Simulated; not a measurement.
# What MP2 and CCSD(T) cost for C4H3NOS2

C4H3NOS2 (SMILES O=Cc1nscc1S) has 11 atoms, and is taken here as neutral and with spin multiplicity 3, which need not be its ground state. A run at the CCSD(T)/def2-SVP level (135 basis functions) finished in 2.2 min, on 4 threads of an Arm Neoverse V1.

Neighbour distances include: N–S 1.68 Å, C–S 1.73 to 1.76 Å, C–O 1.30 Å, C–N 1.34 Å. Single points, computed with an electronic-structure code. Settings: unrestricted. Hardware for each run: 4 threads of an Arm Neoverse V1.

| Method | Basis | Energy (hartree) | Correlation energy (hartree) | Wall time | Notes |
| --- | --- | --- | --- | --- | --- |
| MP2 | def2-TZVPP (312 functions) | −1078.92328 | −1.31155 | 64 s | 16 frozen orbitals |
| CCSD(T) | def2-SVP (135 functions) | −1078.16742 | −1.16719 | 2.2 min | 16 frozen orbitals |

No ratio is drawn from the two times, since the runs differ in settings. ⟨S²⟩ of the unrestricted determinant reaches 2.37, against 2.00 for a pure spin state.

The CCSD(T)/def2-SVP run was launched with `dft run input.yaml --threads 4 --pin off --max-ram 7830MiB --events-out events.jsonl --progress --plain --runs-dir runs`.

Each time is the wall time of a single run on a shared host, where other jobs can slow it. The program was a development build of December 2026, and later builds may differ in speed. Unless noted, its times include a search for a lower state from other starts. Results belong to these settings; their convergence is not shown here.
